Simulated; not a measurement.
B2Si2: results and run times by method

B2Si2 has 4 atoms, and is taken here as neutral and with spin multiplicity 3, which need not be its ground state. A run at the CCSD(T)/def2-TZVPP level (146 basis functions) needed 19 s, on 4 threads of an Arm Neoverse V2, building on an earlier run.

Neighbour distances: B–Si 1.97 Å, B–B 1.58 Å. Single points, run with an electronic-structure code. Settings: unrestricted; no search from other starts. Each one ran with 4 threads of an Arm Neoverse V2.

Method        Basis                       Energy (hartree)  Correlation energy (hartree)  Wall time  Notes
PBE-D4        def2-TZVP (136 functions)   −628.16247        –                             1.4 s      started from an earlier run
revPBE-D4     def2-TZVP (136 functions)   −628.41479        –                             1.4 s      started from an earlier run
B97M-V        def2-TZVP (136 functions)   −628.40532        –                             4.5 s      started from an earlier run
r²SCAN-D4     def2-TZVP (136 functions)   −628.43662        –                             3.5 s      started from an earlier run
HF            STO-3G (28 functions)       −619.65826        –                             0.15 s
CAM-B3LYP-D4  def2-TZVP (136 functions)   −628.47766        –                             2.3 s      started from an earlier run
PBE0-D4       def2-TZVP (136 functions)   −628.21151        –                             1.9 s      started from an earlier run
r²SCANh-D4    def2-TZVP (136 functions)   −628.42947        –                             3.9 s      started from an earlier run
MP2           def2-TZVP (136 functions)   −627.42800        −0.37547                      3.2 s      12 frozen orbitals; started from an earlier run
RPA@PBE       def2-TZVP (136 functions)   −627.67252        −0.65690                      2.0 s      12 frozen orbitals; started from an earlier run
CCSD(T)       def2-TZVPP (146 functions)  −627.48514        −0.43247                      19 s       12 frozen orbitals; started from an earlier run

No ratio to PBE-D4/def2-TZVP is drawn for the higher levels, because of different settings or a start from an earlier run. ⟨S²⟩ of the unrestricted determinant reaches 2.18, against 2.00 for a pure spin state.

The CCSD(T)/def2-TZVPP run was launched with:
    dft run in.yaml --threads 4 --pin off --events-out ev --progress --plain --max-ram 3916MiB

Times are wall-clock times, each measured once on a host shared with other jobs, which makes it rough. The times of the program are those of a development build of December 2026. Results belong to these settings; their convergence is not shown here.
